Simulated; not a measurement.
# Cs5: results and run times by method

Cs5 has 5 atoms, and is taken here with a charge of −1 and with spin multiplicity 1. A run at the CCSD(T)/def2-TZVPD level (160 basis functions) needed 64 s, on 4 threads of an Arm Neoverse V1, building on an earlier run. Every run below took under five minutes.

Neighbour distances: Cs–Cs 4.99 to 5.82 Å. Single points, computed with an electronic-structure code. Settings: def2-TZVPD (160 functions); no search from other starts; core potential; started from an earlier run. Each one ran with 4 threads of an Arm Neoverse V1.

| Method | Energy (hartree) | Correlation energy (hartree) | HOMO–LUMO gap (eV) | Wall time | Notes |
| --- | --- | --- | --- | --- | --- |
| PBE | −100.83197 | – | 0.41 | 4.8 s |  |
| B97M-V | −100.87035 | – | 0.35 | 35 s |  |
| r²SCAN | −100.82079 | – | 0.44 | 12 s | also forces |
| HF | −99.27991 | – | 2.40 | 1.6 s |  |
| B3LYP | −100.82540 | – | 0.86 | 6.0 s |  |
| HSE06 | −100.78402 | – | 0.47 | 5.0 s |  |
| PBE0 | −100.78718 | – | 0.95 | 5.5 s |  |
| RPA@PBE | −100.19724 | −0.93891 | – | 8.5 s | no frozen orbitals |
| CCSD(T) | −99.92745 | −0.64750 | – | 64 s | no frozen orbitals |

No ratio to PBE is drawn for the higher levels, because of different settings or a start from an earlier run.

The CCSD(T) run was launched with `dft run in.yaml --threads 4 --pin off --events-out ev --progress --plain --max-ram 3916MiB`.

Each time is the wall time of a single run on a shared host, where other jobs can slow it. The program was a development build of December 2026, and later builds may differ in speed. The results hold for the settings shown, and need not be converged.
